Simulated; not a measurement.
How long does CCSD(T) take for InGeSi2H?

InGeSi2H has 5 atoms, and is taken here as neutral and with spin multiplicity 1. A run at the CCSD(T)/def2-SVP level (99 basis functions) needed 14 s, on 1 thread of an Intel Xeon 6975P-C (Granite Rapids).

Neighbour distances include: In–Ge 3.05 Å, In–Si 2.98 Å, Ge–Si 2.34 to 2.41 Å, Si–Si 2.49 Å. Single points, run with an electronic-structure code. Settings: core potential. Each run used 1 thread of an Intel Xeon 6975P-C (Granite Rapids).

Method   Basis                       Energy (hartree)  Correlation energy (hartree)  HOMO–LUMO gap (eV)  Dipole (D)  Wall time  Notes
PBE0     def2-TZVPD (205 functions)  −2846.22659       –                             2.97                3.43        12 s       also forces
MP2      def2-TZVPP (196 functions)  −2843.74070       −0.75343                      –                   –           12 s       23 frozen orbitals
CCSD(T)  def2-SVP (99 functions)     −2843.05165       −0.53374                      –                   –           14 s       23 frozen orbitals

No ratio to PBE0/def2-TZVPD is drawn for MP2/def2-TZVPP or CCSD(T)/def2-SVP, since the runs differ in settings.

The CCSD(T)/def2-SVP run was launched with:
    dft run input.yaml --threads 1 --pin off --max-ram 2610MiB --events-out events.jsonl --progress --plain --runs-dir runs

Each time is the wall time of a single run on a host shared with other jobs, which makes it rough. The times of the program are those of a development build of December 2026. Unless noted, its times include a search for a lower state from other starts. Results belong to these settings; their convergence is not shown here.
